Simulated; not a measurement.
# Timings for C4H4BBrS: r²SCAN, CCSD(T) and more

C4H4BBrS (SMILES Bc1sccc1Br) has 11 atoms, and is taken here as neutral and with spin multiplicity 1. A run at the CCSD(T)/def2-SVP level (140 basis functions) took 1.7 min, on 2 threads of an AMD EPYC (Zen 3). Every run below took under five minutes.

Neighbour distances include: C–Br 1.89 Å, C–S 1.71 to 1.76 Å, C–C 1.38 to 1.42 Å, B–C 1.52 Å. Single points, run with an electronic-structure code. Hardware for each run: 2 threads of an AMD EPYC (Zen 3).

| Method | Basis | Energy (hartree) | Correlation energy (hartree) | Wall time | Notes |
| --- | --- | --- | --- | --- | --- |
| MP2 | def2-TZVPP (301 functions) | −3149.65974 | −1.18331 | 42 s | 19 frozen orbitals |
| CCSD(T) | def2-SVP (140 functions) | −3148.86880 | −1.04579 | 1.7 min | 19 frozen orbitals |

No ratio is drawn from the two times, since the runs differ in settings.

Another geometry was used too. Neighbour distances include: C–Br 1.89 Å, C–S 1.71 to 1.75 Å, C–C 1.36 to 1.41 Å, B–C 1.52 Å. Single point, computed with an electronic-structure code. Settings: def2-SVP (140 functions); no search from other starts. r²SCAN-D4 took 6.9 s on 2 threads of an AMD EPYC (Zen 3). Result: energy −3151.29806 hartree, HOMO–LUMO gap 3.48 eV.

The CCSD(T)/def2-SVP run was launched with `dft run input.yaml --threads 2 --pin off --max-ram 5220MiB --events-out events.jsonl --progress --plain --runs-dir runs`.

Each time is the wall time of a single run on a host shared with other jobs, which makes it rough. The times of the program are those of a development build of December 2026. Unless noted, its times include a search for a lower state from other starts. Results belong to these settings; their convergence is not shown here.
